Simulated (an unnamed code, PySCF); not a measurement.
# Si2NH6Cl: results and run times by method

Si2NH6Cl (SMILES N[SiH2][SiH2]Cl) has 10 atoms, and is taken here as neutral and with spin multiplicity 1. A run at the CCSD(T)/def2-TZVPP level (241 basis functions) took 7.2 min in the unnamed code, on 2 threads of an Arm Neoverse V1.

Neighbour distances include: Si–Cl 2.08 Å, Si–Si 2.34 Å, Si–N 1.72 Å, Si–H 1.48 to 1.50 Å. Single points, run with the unnamed code. Hardware for each run: 2 threads of an Arm Neoverse V1.

| Method | Basis | Energy (hartree) | Correlation energy (hartree) | HOMO–LUMO gap (eV) | Dipole (D) | Wall time | Notes |
| --- | --- | --- | --- | --- | --- | --- | --- |
| BLYP-D4 | def2-TZVPP (241 functions) | −1097.65401 | – | 4.61 | – | 3.4 s |  |
| revPBE-D4 | def2-TZVPP (241 functions) | −1097.47152 | – | 4.61 | – | 3.7 s |  |
| B97M-V | def2-TZVPP (241 functions) | −1097.39904 | – | 5.13 | – | 17 s |  |
| r²SCAN-D4 | def2-TZVPP (241 functions) | −1097.56097 | – | 5.16 | 1.52 | 8.5 s | also forces |
| CAM-B3LYP-D4 | def2-TZVPP (241 functions) | −1097.68271 | – | 9.18 | – | 6.5 s |  |
| HSE06-D4 | def2-TZVPP (241 functions) | −1097.19526 | – | 5.98 | – | 6.0 s |  |
| PBE0-D4 | def2-TZVPP (241 functions) | −1097.21998 | – | 6.76 | – | 5.5 s |  |
| PBE-QIDH | def2-TZVPP (241 functions) | −1096.95323 | – | – | – | 9.0 s | 16 frozen orbitals |
| MP2 | def2-QZVPP (447 functions) | −1096.18584 | −0.70721 | – | – | 31 s | 16 frozen orbitals |
| RPA@PBE | def2-TZVPP (241 functions) | −1096.53325 | −1.14422 | – | – | 7.5 s | 16 frozen orbitals |
| CCSD(T) | def2-TZVPP (241 functions) | −1096.18321 | −0.73848 | – | – | 7.2 min | 16 frozen orbitals |

On like hardware and at like settings, PBE-QIDH/def2-TZVPP took about 2.6 times as long as BLYP-D4/def2-TZVPP, RPA@PBE/def2-TZVPP about 2.2 times and CCSD(T)/def2-TZVPP about 130 times. No ratio to BLYP-D4/def2-TZVPP is drawn for r²SCAN-D4/def2-TZVPP or MP2/def2-QZVPP, since the runs differ in settings.

Another geometry was used too. Neighbour distances include: Si–Cl 2.09 Å, Si–Si 2.34 Å, Si–N 1.73 Å, Si–H 1.49 to 1.50 Å. NMR calculations, computed with PySCF 2.14.0 (with in-house routines). Settings: pcSseg-2 (249 functions); density fitting. Each one ran with 1 thread of an Arm Neoverse N1.

| Method | Mean H shielding (ppm) | HOMO–LUMO gap (eV) |
| --- | --- | --- |
| PBE | 27.54 | 4.51 |
| B3LYP | 27.90 | 6.30 |

The CCSD(T)/def2-TZVPP run was launched with `dft run in.yaml --threads 2 --pin off --events-out ev --progress --plain --max-ram 4352MiB`.

Each time is the wall time of a single run on a host shared with other jobs, which makes it rough. The unnamed code was a development build of December 2026, and later builds may differ in speed. Unless noted, its times include a search for a lower state from other starts. Results belong to these settings; their convergence is not shown here.
